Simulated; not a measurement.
How long does B2PLYP take for C6Ge?

C6Ge has 7 atoms, and is taken here as neutral and with spin multiplicity 3, which need not be its ground state. A run at the B2PLYP/def2-TZVP level (234 basis functions) needed 12 s, on 4 threads of an Arm Neoverse V1, building on an earlier run.

Neighbour distances: Ge–C 1.96 to 2.00 Å, C–C 1.31 to 1.88 Å. Single points, computed with an electronic-structure code. Settings: def2-TZVP (234 functions); unrestricted; no search from other starts. Each one ran with 4 threads of an Arm Neoverse V1.

Method   Energy (hartree)  Wall time  Notes
PBE-D4   −2304.78216       7.0 s      started from an earlier run
PBE0-D4  −2304.82175       12 s
B2PLYP   −2304.79082       12 s       15 frozen orbitals; started from an earlier run

No ratio to PBE-D4 is drawn for PBE0-D4 or B2PLYP, because of different settings or a start from an earlier run.

The B2PLYP run was launched with:
    dft run in.yaml --threads 4 --pin off --events-out ev --progress --plain --max-ram 4787MiB

Times are wall-clock times, each measured once on a shared host, where other jobs can slow it. The times of the program are those of a development build of December 2026. Results belong to these settings; their convergence is not shown here.
